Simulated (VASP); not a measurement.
PaF2: results and run times by method

The system is a crystal of composition PaF2. A run at the r²SCAN level (3 atoms, 10×10×10 k mesh) took 15 min in VASP, with 1 MPI rank on an Intel Xeon.

Cell: 3 atoms, space group Fm-3m, edges of 4.092 Å, angles of 60°, 16.16 Å³ per atom. Single points with populations, computed with VASP 6.6.1. Settings: a 10×10×10 k mesh; spin-polarised.

Method  Basis                Gap (eV)  Pressure (GPa)  Net moment (μB)  Wall time  Hardware
PBE     PAW (F, Pa), 600 eV  none      −0.1            1.43             2.6 min    1 MPI rank, AMD EPYC (Zen 5)
RPBE    PAW (F, Pa), 600 eV  none      3.6             1.49             2.4 min    1 MPI rank, AMD EPYC (Zen 5)
r²SCAN  PAW (F, Pa), 800 eV  none      3.0             2.64             15 min     1 MPI rank, Intel Xeon

No ratio to PBE is drawn for r²SCAN, since the runs differ in hardware and settings. The time of r²SCAN includes a first step with PBE, which took 2.9 min.

Each step of the r²SCAN run was launched with:
    mpirun -np 1 vasp_std > vasp.out

Each time is the wall time of a single run on a shared host, where other jobs can slow it. Results belong to these settings; their convergence is not shown here.
